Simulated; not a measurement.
# Timings for Ga2Se4: PBE, RPA@PBE and more

Ga2Se4 has 6 atoms, and is taken here with a charge of −1 and with spin multiplicity 2. A run at the RPA@PBE/def2-SVPD level (240 basis functions) needed 18 s, on 4 threads of an Intel Xeon 6975P-C (Granite Rapids), building on an earlier run.

Neighbour distances: Ga–Se 2.28 to 2.40 Å, Ga–Ga 3.00 Å. Single points, run with an electronic-structure code. Settings: unrestricted. Each one ran with 4 threads of an Intel Xeon 6975P-C (Granite Rapids).

| Method | Basis | Energy (hartree) | Correlation energy (hartree) | Wall time | Notes |
| --- | --- | --- | --- | --- | --- |
| PBE-D4 | def2-SVPD (240 functions) | −13452.61321 | – | 4.8 s | no search from other starts; started from an earlier run |
| r²SCAN-D4 | def2-SVP (192 functions) | −13454.57482 | – | 7.0 s | no search from other starts; started from an earlier run |
| HF | STO-3G (108 functions) | −13296.33024 | – | 13 s | no search from other starts |
| PBE0-D4 | def2-SVP (192 functions) | −13452.96529 | – | 73 s | started from an earlier run |
| PBE-QIDH | def2-SVP (192 functions) | −13450.93037 | – | 16 s | 54 frozen orbitals; no search from other starts; started from an earlier run |
| MP2 | def2-SVPD (240 functions) | −13445.87425 | −1.34635 | 22 s | 54 frozen orbitals; no search from other starts; started from an earlier run |
| RPA@PBE | def2-SVPD (240 functions) | −13446.34462 | −1.95414 | 18 s | 54 frozen orbitals; no search from other starts; started from an earlier run |

No ratio to PBE-D4/def2-SVPD is drawn for the higher levels, because of different settings or a start from an earlier run. ⟨S²⟩ of the unrestricted determinant reaches 1.07, against 0.75 for a pure spin state.

The RPA@PBE/def2-SVPD run was launched with `dft run in.yaml --threads 4 --pin off --events-out ev --progress --plain --max-ram 4787MiB`.

Each time is the wall time of a single run on a shared host, where other jobs can slow it. The times of the program are those of a development build of December 2026. Unless noted, its times include a search for a lower state from other starts. Results belong to these settings; their convergence is not shown here.
